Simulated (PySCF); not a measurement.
# What BP86 and HSE06 cost for C9H8

C9H8 (SMILES CC#CC1=CC2C3C1C23) has 17 atoms, and is taken here as neutral and with spin multiplicity 1. An NMR calculation at the HSE06/6-311G** level (210 basis functions) took 46 s in PySCF, on 1 thread of an Arm Neoverse V1. Every run below took under five minutes.

Neighbour distances: C–C 1.20 to 1.52 Å, C–H 1.07 to 1.09 Å. NMR calculations, run with PySCF 2.14.0 (with in-house routines). Settings: density fitting. Each one ran with 1 thread of an Arm Neoverse V1.

| Method | Basis | Mean C shielding (ppm) | Mean H shielding (ppm) | HOMO–LUMO gap (eV) | Wall time | Notes |
| --- | --- | --- | --- | --- | --- | --- |
| BP86 | def2-SVPD (244 functions) | 122.4 | 28.74 | 3.44 | 62 s | also field gradients and a triplet excitation |
| HSE06 | 6-311G** (210 functions) | 116.2 | 28.81 | 4.61 | 46 s | continuum solvent, dimethylsulfoxide; also field gradients and a triplet excitation |
| PBE0 | pcSseg-1 (193 functions) | 112.8 | 28.41 | 5.37 | 26 s | continuum solvent, methanol |

No ratio to BP86/def2-SVPD is drawn for HSE06/6-311G** or PBE0/pcSseg-1, since the runs differ in settings.

Times are wall-clock times, each measured once on a shared host, where other jobs can slow it. The results hold for the settings shown, and need not be converged.
